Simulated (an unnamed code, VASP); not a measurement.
# HfZrS6: results and run times by method

The system is a crystal of composition HfZrS6. A relaxation of cell and atoms at the r²SCAN+rVV10 level (8 atoms, 4×4×4 k mesh) needed 87 min in VASP, with 1 MPI rank on an AMD EPYC (Zen 5).

Starting cell: 8 atoms, space group R-3m, edges of 5.567 Å, angles of 91.4°, 21.55 Å³ per atom. Relaxation of cell and atoms, run with VASP 6.6.1. Settings: plane waves to 550 eV with PAW (Hf_pv, S, Zr_sv); a 4×4×4 k mesh; no spin polarisation. r²SCAN+rVV10 took 87 min with 1 MPI rank on an AMD EPYC (Zen 5). Result: relaxed volume 22.15 Å³/atom, no gap.

The time of r²SCAN+rVV10 includes a first relaxation with PBE, which took 37 min.

Starting cell: 8 atoms, space group P1, edges of 6.177, 6.360 and 6.279 Å, angles of 73.6°, 74.3° and 73.4°, 27.74 Å³ per atom. Relaxation of cell and atoms, run with the unnamed code. Settings: plane waves to 420 eV with PAW; a 4×4×4 k mesh; no spin polarisation; PBEsol. Result: relaxed volume 28.14 Å³/atom, no gap.

Each step of the r²SCAN+rVV10 run was launched with `mpirun -np 1 vasp_std > vasp.out`.

Each time is the wall time of a single run on a host shared with other jobs, which makes it rough. Results belong to these settings; their convergence is not shown here.
